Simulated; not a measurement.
# How long does CCSD(T) take for SnN3H4?

SnN3H4 (SMILES [NH2][Sn]1[NH][NH]1) has 8 atoms, and is taken here as neutral and with spin multiplicity 2. A run at the CCSD(T)/def2-SVP level (88 basis functions) finished in 52 s, on 2 threads of an Intel Xeon at 2.5 GHz (Skylake/Cascade Lake). Every run below took under a minute.

Neighbour distances: Sn–N 2.05 to 2.24 Å, N–N 1.34 Å, N–H 1.01 to 1.02 Å. Single points, computed with an electronic-structure code. Settings: unrestricted; core potential. Each run used 2 threads of an Intel Xeon at 2.5 GHz (Skylake/Cascade Lake).

| Method | Basis | Energy (hartree) | Correlation energy (hartree) | Dipole (D) | Wall time | Notes |
| --- | --- | --- | --- | --- | --- | --- |
| PBE0 | def2-TZVPD (203 functions) | −380.80957 | – | 1.59 | 24 s | also forces |
| MP2 | def2-TZVPP (199 functions) | −379.98398 | −0.93106 | – | 28 s | 7 frozen orbitals |
| CCSD(T) | def2-SVP (88 functions) | −379.48121 | −0.64500 | – | 52 s | 7 frozen orbitals |

No ratio to PBE0/def2-TZVPD is drawn for MP2/def2-TZVPP or CCSD(T)/def2-SVP, since the runs differ in settings.

Another geometry was used too. Neighbour distances: Sn–N 2.07 to 2.23 Å, N–N 1.35 Å, N–H 1.01 to 1.02 Å. Single point, computed with an electronic-structure code. Settings: def2-SVP (88 functions); unrestricted; no search from other starts; core potential. r²SCAN-D4 took 9.7 s on 2 threads of an Intel Xeon at 2.5 GHz (Skylake/Cascade Lake). Result: energy −380.76968 hartree.

The CCSD(T)/def2-SVP run was launched with `dft run input.yaml --threads 2 --pin off --max-ram 4350MiB --events-out events.jsonl --progress --plain --runs-dir runs`.

Each time is the wall time of a single run on a shared host, where other jobs can slow it. The times of the program are those of a development build of December 2026. Unless noted, its times include a search for a lower state from other starts. Results belong to these settings; their convergence is not shown here.
